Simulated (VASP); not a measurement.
# WS2 at 2 levels of theory: results, times and hardware

The system is a crystal of composition WS2. A relaxation of cell and atoms at the r²SCAN level (3 atoms, 16×16×8 k mesh) needed 1.8 h in VASP, with 1 MPI rank on an AMD EPYC (Zen 5).

Starting cell: 3 atoms, space group P4/mmm, edges of 2.960, 2.960 and 6.958 Å, angles of 90°, 20.32 Å³ per atom. Relaxations of cell and atoms, computed with VASP 6.6.1. Settings: a 16×16×8 k mesh; no spin polarisation.
- PBE (plane waves to 600 eV with PAW (S, W_sv)): 15 min with 1 MPI rank on an AMD EPYC 9R45 (Zen 5); relaxed volume 20.78 Å³/atom, no gap
- r²SCAN (plane waves to 550 eV with PAW (S, W_sv)): 1.8 h with 1 MPI rank on an AMD EPYC (Zen 5); relaxed volume 19.68 Å³/atom, no gap

No ratio is drawn from the two times, since the runs differ in hardware and settings. The time of r²SCAN includes a first relaxation with PBE, which took 16 min.

Each step of the r²SCAN run was launched with `mpirun -np 1 vasp_std > vasp.out`.

Each time is the wall time of a single run on a shared host, where other jobs can slow it. Results belong to these settings; their convergence is not shown here.
